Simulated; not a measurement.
# What HF and r²SCAN cost for CH6NOS

CH6NOS (SMILES C[S+](N)O) has 10 atoms, and is taken here with a charge of +1 and with spin multiplicity 1. A run at the r²SCAN-D4/def2-SVP level (90 basis functions) finished in 1.5 s, on 1 thread of an Intel Xeon Platinum 8488C (Sapphire Rapids).

Neighbour distances include: S–O 1.61 Å, N–S 1.62 Å, C–S 1.79 Å, O–H 0.96 Å. Single points, run with an electronic-structure code. Hardware for each run: 1 thread of an Intel Xeon Platinum 8488C (Sapphire Rapids).
- r²SCAN-D4 (def2-SVP, 90 functions; no search from other starts): 1.5 s; energy −569.20509 hartree
- HF (STO-3G, 30 functions): 0.16 s; energy −561.39155 hartree

No cost ratio is given, since the runs differ in settings.

The r²SCAN-D4/def2-SVP run was launched with `dft run input.yaml --threads 1 --pin off --max-ram 2610MiB --events-out events.jsonl --progress --plain --runs-dir runs`.

Each time is the wall time of a single run on a shared host, where other jobs can slow it. The program was a development build of December 2026, and later builds may differ in speed. Unless noted, its times include a search for a lower state from other starts. The results hold for the settings shown, and need not be converged.
